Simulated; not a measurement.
# Si2PH2F at 2 levels of theory: results, times and hardware

Si2PH2F (SMILES F[SiH]1[Si]#[PH]1) has 6 atoms, and is taken here as neutral and with spin multiplicity 1. A run at the r²SCAN-D4/def2-SVP level (78 basis functions) finished in 1.9 s, on 1 thread of an Intel Xeon at 2.7 GHz.

Neighbour distances include: Si–P 2.29 to 2.32 Å, Si–Si 2.32 Å, Si–F 1.64 Å, P–H 1.40 Å. Single points, computed with an electronic-structure code. Each run used 1 thread of an Intel Xeon at 2.7 GHz.

| Method | Basis | Energy (hartree) | HOMO–LUMO gap (eV) | Wall time | Notes |
| --- | --- | --- | --- | --- | --- |
| r²SCAN-D4 | def2-SVP (78 functions) | −1020.87284 | 1.07 | 1.9 s | no search from other starts |
| HF | STO-3G (34 functions) | −1007.22390 | – | 0.29 s |  |

No cost ratio is given, since the runs differ in settings.

The r²SCAN-D4/def2-SVP run was launched with `dft run input.yaml --threads 1 --pin off --max-ram 2610MiB --events-out events.jsonl --progress --plain --runs-dir runs`.

Times are wall-clock times, each measured once on a shared host, where other jobs can slow it. The times of the program are those of a development build of December 2026. Unless noted, its times include a search for a lower state from other starts. The results hold for the settings shown, and need not be converged.
